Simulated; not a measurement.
# MgLa2Se4: results and run times by method

The system is a periodic cell of composition MgLa2Se4. A run at the r²SCAN level (28 atoms, 2×3×4 k mesh) finished in 6.5 min, on 2 threads of an Arm Neoverse V2. Every run below took under ten minutes.

Cell: 28 atoms, space group Pnma, edges of 14.896, 8.746 and 6.974 Å, angles of 90°, 32.45 Å³ per atom. Single points with forces, stress, populations and field gradients, computed with an electronic-structure code. Settings: a 2×3×4 k mesh; no spin polarisation. Each run used 2 threads of an Arm Neoverse V2.
- PBE (plane waves to 420 eV with PAW; also fields on a grid): 3.4 min; gap 2.51 eV, pressure 0.0 GPa, largest force 0.058 eV/Å
- r²SCAN (plane waves to 500 eV with PAW): 6.5 min; gap 2.89 eV, pressure −0.4 GPa, largest force 0.158 eV/Å

No cost ratio is given, since the runs differ in settings.

The r²SCAN run was launched with `dft run input.yaml --threads 2 --pin off --max-ram 5120MiB --backend cpu --events-out ev --progress --plain --runs-dir out`.

Each time is the wall time of a single run on a shared host, where other jobs can slow it. The program was a development build of December 2026, and later builds may differ in speed. Gaps are read on the k mesh, which can miss the band edges. Results belong to these settings; their convergence is not shown here.
